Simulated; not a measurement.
# The cost of calculations on NaCd16Si15P32

The system is a supercell of composition NaCd16Si15P32. A run at the HSE06 level (64 atoms, 1×1×1 shifted k mesh) took 68 s, on one NVIDIA GB300 GPU and 8 threads of an Arm Neoverse V2. Every run below took under five minutes.

Cell: 64 atoms, edges of 11.289, 11.289 and 10.501 Å, angles of 90°, 20.91 Å³ per atom. Single point with forces, populations and analysis of states, computed with an electronic-structure code. Settings: plane waves to 420 eV with PAW; a 1×1×1 shifted k mesh; spin-polarised; symmetry off. HSE06 took 68 s on one NVIDIA GB300 GPU and 8 threads of an Arm Neoverse V2. Result: largest force 0.351 eV/Å.

At one k point in this cell, the results of HSE06 may be off.

Starting cell: 64 atoms, edges of 11.289, 11.289 and 10.501 Å, angles of 90°, 20.91 Å³ per atom. Its atoms' positions may differ from those above. Relaxation of the atoms, run with an electronic-structure code. Further output: populations. Settings: plane waves to 420 eV with PAW; a 1×1×1 shifted k mesh; spin-polarised; symmetry off. PBEsol took 34 s on one NVIDIA GB300 GPU and 8 threads of an Arm Neoverse V2. Result: gap 0.27 eV, net moment 1.00 μB.

The HSE06 run was launched with `dft run in.yaml --threads 8 --pin off --max-ram 118750MiB --runs-dir r --events-out ev --progress --plain --backend cuda --devices 0,`.

Times are wall-clock times, each measured once on a host shared with other jobs, which makes it rough. Other jobs may have used the GPU too. The program was a development build of December 2026, and later builds may differ in speed. With spin, its times can include a search for a lower state. Gaps lie between the cell's highest filled and lowest empty level on the k mesh. Some runs may not have reached the lowest state. The results hold for the settings shown, and need not be converged.
